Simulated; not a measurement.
# Timings for CdZn5S6: PBE, r²SCAN and more

The system is a crystal of composition CdZn5S6. A run at the r²SCAN level (12 atoms, 12×12×2 k mesh) needed 2.6 min, on 4 threads of an Intel Xeon at 2.7 GHz. Every run below took under five minutes.

Cell: 12 atoms, space group P3m1, edges of 3.894, 3.894 and 19.277 Å, angles of 90°, 90° and 120°, 21.09 Å³ per atom. Single points with forces and stress, run with an electronic-structure code. Settings: no spin polarisation. Each run used 4 threads of an Intel Xeon at 2.7 GHz.

| Method | Basis | k mesh | Gap (eV) | Pressure (GPa) | Largest force (eV/Å) | Wall time | Notes |
| --- | --- | --- | --- | --- | --- | --- | --- |
| LDA | PAW, 420 eV | 12×12×2 | 1.33 | −5.7 | 0.111 | 1.7 min | also bands on a path, DOS, populations and fields on a grid |
| PBE | PAW, 420 eV | 6×6×1 | 1.58 | 0.0 | 0.002 | 4.3 s |  |
| r²SCAN | PAW, 500 eV | 12×12×2 | 2.09 | −2.0 | 0.041 | 2.6 min | also bands on a path, DOS, populations and fields on a grid |

No ratio to PBE is drawn for r²SCAN, since the runs differ in settings.

The r²SCAN run was launched with `dft run input.yaml --threads 4 --pin off --max-ram 8192MiB --backend cpu --events-out ev --progress --plain --runs-dir out`.

Times are wall-clock times, each measured once on a host shared with other jobs, which makes it rough. The program was a development build of December 2026, and later builds may differ in speed. Gaps are read on the k mesh, which can miss the band edges. Results belong to these settings; their convergence is not shown here.
